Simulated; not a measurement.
# Timings for C4H5BrClF: r²SCAN, CCSD(T) and more

C4H5BrClF (SMILES CC(CBr)=C(F)Cl) has 12 atoms, and is taken here as neutral and with spin multiplicity 1. A run at the CCSD(T)/def2-SVP level (145 basis functions) finished in 18 s, on 4 threads of an Intel Xeon Platinum 8375C (Ice Lake).

Neighbour distances include: C–Br 1.97 Å, C–Cl 1.71 Å, C–F 1.32 Å, C–C 1.34 to 1.49 Å. Single points, run with an electronic-structure code. Each one ran with 4 threads of an Intel Xeon Platinum 8375C (Ice Lake).
- MP2 (def2-TZVPP, 315 functions; 19 frozen orbitals): 8.7 s; energy −3287.19758 hartree, correlation energy −1.37635 hartree
- CCSD(T) (def2-SVP, 145 functions; 19 frozen orbitals): 18 s; energy −3286.22767 hartree, correlation energy −1.17849 hartree

No ratio is drawn from the two times, since the runs differ in settings.

Another geometry was used too. Neighbour distances include: C–Br 1.97 Å, C–Cl 1.71 Å, C–F 1.34 Å, C–C 1.33 to 1.49 Å. Single point, run with an electronic-structure code. Settings: def2-SVP (145 functions); no search from other starts. r²SCAN-D4 took 1.2 s on 4 threads of an Intel Xeon Platinum 8375C (Ice Lake). Result: energy −3288.79519 hartree.

The CCSD(T)/def2-SVP run was launched with `dft run input.yaml --threads 4 --pin off --max-ram 7830MiB --events-out events.jsonl --progress --plain --runs-dir runs`.

Each time is the wall time of a single run on a host shared with other jobs, which makes it rough. The times of the program are those of a development build of December 2026. Unless noted, its times include a search for a lower state from other starts. The results hold for the settings shown, and need not be converged.
